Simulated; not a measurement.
# What HF and r²SCAN cost for C2H3In

C2H3In (SMILES [CH-]1[CH2][In+]1) has 6 atoms, and is taken here as neutral and with spin multiplicity 3, which need not be its ground state. A run at the r²SCAN-D4/def2-SVP level (69 basis functions) took 3.9 s, on 1 thread of an Arm Neoverse V1. Every run below took under ten seconds.

Neighbour distances: In–C 2.31 to 2.61 Å, C–C 1.41 Å, C–H 1.09 Å. Single points, run with an electronic-structure code. Settings: unrestricted. Hardware for each run: 1 thread of an Arm Neoverse V1.

| Method | Basis | Energy (hartree) | Wall time | Notes |
| --- | --- | --- | --- | --- |
| r²SCAN-D4 | def2-SVP (69 functions) | −267.98968 | 3.9 s | no search from other starts; core potential |
| HF | STO-3G (40 functions) | −5759.25723 | 2.2 s |  |

No cost ratio is given, since the runs differ in settings.

The r²SCAN-D4/def2-SVP run was launched with `dft run input.yaml --threads 1 --pin off --max-ram 2610MiB --events-out events.jsonl --progress --plain --runs-dir runs`.

Each time is the wall time of a single run on a shared host, where other jobs can slow it. The program was a development build of December 2026, and later builds may differ in speed. Unless noted, its times include a search for a lower state from other starts. Results belong to these settings; their convergence is not shown here.
